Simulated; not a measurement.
# C5H15AlS: results and run times by method

C5H15AlS has 22 atoms, and is taken here with a charge of +1 and with spin multiplicity 2. A run at the PBE0-D4/def2-TZVP level (319 basis functions) finished in 8.1 s, on one NVIDIA H100 GPU and 2 threads of an AMD EPYC 7R13 (Zen 3). Every run below took under a minute.

Neighbour distances: Al–S 2.53 Å, C–S 1.82 Å, Al–C 1.99 to 2.00 Å, C–H 1.11 Å. Single points, computed with an electronic-structure code. Settings: def2-TZVP (319 functions); unrestricted; no search from other starts. Each run used one NVIDIA H100 GPU and 2 threads of an AMD EPYC 7R13 (Zen 3).

| Method | Energy (hartree) | Wall time | Notes |
| --- | --- | --- | --- |
| PBE-D4 | −839.41364 | 3.3 s | started from an earlier run |
| CAM-B3LYP-D4 | −839.88333 | 11 s | started from an earlier run |
| PBE0-D4 | −839.49610 | 8.1 s |  |

No ratio to PBE-D4 is drawn for CAM-B3LYP-D4 or PBE0-D4, because of different settings or a start from an earlier run.

The PBE0-D4 run was launched with `dft run in.yaml --threads 2 --pin off --events-out ev --progress --plain --max-ram 22528MiB --backend cuda --devices 0, --max-vram 18GiB`.

Each time is the wall time of a single run on a shared host, where other jobs can slow it. Other jobs may have used the GPU too. The program was a development build of December 2026, and later builds may differ in speed. The results hold for the settings shown, and need not be converged.
